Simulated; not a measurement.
# Timings for AlSi3N4: PBE and r²SCAN

The system is a crystal of composition AlSi3N4. A relaxation of cell and atoms at the r²SCAN level (16 atoms, 8×6×6 k mesh) finished in 11 min, on 2 threads of an Intel Xeon Platinum 8488C (Sapphire Rapids).

Starting cell: 16 atoms, space group Cmc2_1, edges of 5.449, 5.772 and 5.772 Å, angles of 120°, 90° and 90°, 9.83 Å³ per atom. Relaxation of cell and atoms, computed with an electronic-structure code. Settings: plane waves to 500 eV with PAW; an 8×6×6 k mesh; no spin polarisation. r²SCAN took 11 min on 2 threads of an Intel Xeon Platinum 8488C (Sapphire Rapids). Result: relaxed volume 10.00 Å³/atom, no gap.

Starting cell: 16 atoms, space group Cmc2_1, edges of 5.515, 5.821 and 5.821 Å, angles of 120°, 90° and 90°, 10.11 Å³ per atom. Relaxation of cell and atoms, computed with an electronic-structure code. Settings: plane waves to 420 eV with PAW; an 8×6×6 k mesh; no spin polarisation. PBE took 20 min on 2 threads of an Intel Xeon at 2.5 GHz (Skylake/Cascade Lake). Result: relaxed volume 10.32 Å³/atom, no gap.

The r²SCAN run was launched with `dft run input.yaml --threads 2 --pin off --max-ram 5120MiB --backend cpu --events-out ev --progress --plain --runs-dir out`.

Each time is the wall time of a single run on a host shared with other jobs, which makes it rough. The times of the program are those of a development build of December 2026. Results belong to these settings; their convergence is not shown here.
